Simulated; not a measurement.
What PBE and PBE0 cost for C2H6Te2

C2H6Te2 has 10 atoms, and is taken here as neutral and with spin multiplicity 3, which need not be its ground state. A run at the PBE0-D4/def2-TZVP level (198 basis functions) finished in 8.0 s, on 4 threads of an Arm Neoverse V2.

Neighbour distances: Te–Te 2.71 Å, C–Te 2.18 Å, C–H 1.10 Å. Single points, computed with an electronic-structure code. Settings: def2-TZVP (198 functions); unrestricted; no search from other starts; core potential. Each run used 4 threads of an Arm Neoverse V2.

Method     Energy (hartree)  Wall time  Notes
PBE-D4     −615.71654        3.0 s      started from an earlier run
r²SCAN-D4  −615.99264        8.0 s      started from an earlier run
PBE0-D4    −615.75863        8.0 s

No ratio to PBE-D4 is drawn for r²SCAN-D4 or PBE0-D4, because of different settings or a start from an earlier run.

The PBE0-D4 run was launched with:
    dft run in.yaml --threads 4 --pin off --events-out ev --progress --plain --max-ram 3916MiB

Times are wall-clock times, each measured once on a host shared with other jobs, which makes it rough. The program was a development build of December 2026, and later builds may differ in speed. Results belong to these settings; their convergence is not shown here.
